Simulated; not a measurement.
# What PBE and PBE0 cost for C28H12CoN4

C28H12CoN4 has 45 atoms, and is taken here with a charge of −1 and with spin multiplicity 3, which need not be its ground state. A run at the PBE0-D4/def2-SVP level (539 basis functions) finished in 39 s, on one NVIDIA H100 GPU and 2 threads of an AMD EPYC 7R13 (Zen 3). Every run below took under a minute.

Neighbour distances: Co–N 1.98 Å, C–N 1.38 Å, C–C 1.23 to 1.44 Å, C–H 1.08 to 1.09 Å. Single points, run with an electronic-structure code. Settings: def2-SVP (539 functions); unrestricted; no search from other starts; density fitting. Each run used one NVIDIA H100 GPU and 2 threads of an AMD EPYC 7R13 (Zen 3).

| Method | Energy (hartree) | Wall time | Notes |
| --- | --- | --- | --- |
| PBE-D4 | −2673.09892 | 26 s | started from an earlier run |
| r²SCAN-D4 | −2674.09760 | 29 s | started from an earlier run |
| PBE0-D4 | −2673.13149 | 39 s |  |

No ratio to PBE-D4 is drawn for r²SCAN-D4 or PBE0-D4, because of different settings or a start from an earlier run.

The PBE0-D4 run was launched with `dft run in.yaml --threads 2 --pin off --events-out ev --progress --plain --max-ram 32768MiB --backend cuda --devices 0, --max-vram 18GiB`.

Each time is the wall time of a single run on a shared host, where other jobs can slow it. Other jobs may have used the GPU too. The program was a development build of December 2026, and later builds may differ in speed. Results belong to these settings; their convergence is not shown here.
